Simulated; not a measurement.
# SiSbH5O: results and run times by method

SiSbH5O (SMILES O[SiH2][SbH2]) has 8 atoms, and is taken here as neutral and with spin multiplicity 1. A run at the CCSD(T)/def2-TZVP level (148 basis functions) took 86 s, on 2 threads of an AMD EPYC (Zen 3).

Neighbour distances include: Si–Sb 2.60 Å, Si–O 1.67 Å, Sb–H 1.72 Å, Si–H 1.49 to 1.50 Å. Single points, computed with an electronic-structure code. Settings: core potential. Each run used 2 threads of an AMD EPYC (Zen 3).
- PBE0 (def2-TZVPD, 184 functions; also forces): 22 s; energy −607.85371 hartree, HOMO–LUMO gap 6.34 eV, dipole 0.97 D
- CCSD(T) (def2-TZVP, 148 functions; 10 frozen orbitals): 86 s; energy −606.80016 hartree, correlation energy −0.75467 hartree

No ratio is drawn from the two times, since the runs differ in settings.

Neighbour distances at the start include: Si–Sb 2.53 Å, Si–O 1.63 Å, Sb–H 1.69 Å, Si–H 1.46 Å. Geometry optimisations, run with an electronic-structure code. Settings: core potential.
- LDA (def2-mTZVP, 97 functions): 11 s on 2 threads of an Intel Xeon Platinum 8375C (Ice Lake); energy −605.92538 hartree, dipole 1.21 D
- r²SCAN (def2-SVP, 83 functions): 19 s on 2 threads of an Arm Neoverse V1; energy −607.86795 hartree, dipole 1.43 D

No cost ratio is given, since the runs differ in hardware and settings.

The CCSD(T)/def2-TZVP run was launched with `dft run input.yaml --threads 2 --pin off --max-ram 4350MiB --events-out events.jsonl --progress --plain --runs-dir runs`.

Times are wall-clock times, each measured once on a shared host, where other jobs can slow it. The times of the program are those of a development build of December 2026. Unless noted, its times include a search for a lower state from other starts. The results hold for the settings shown, and need not be converged.
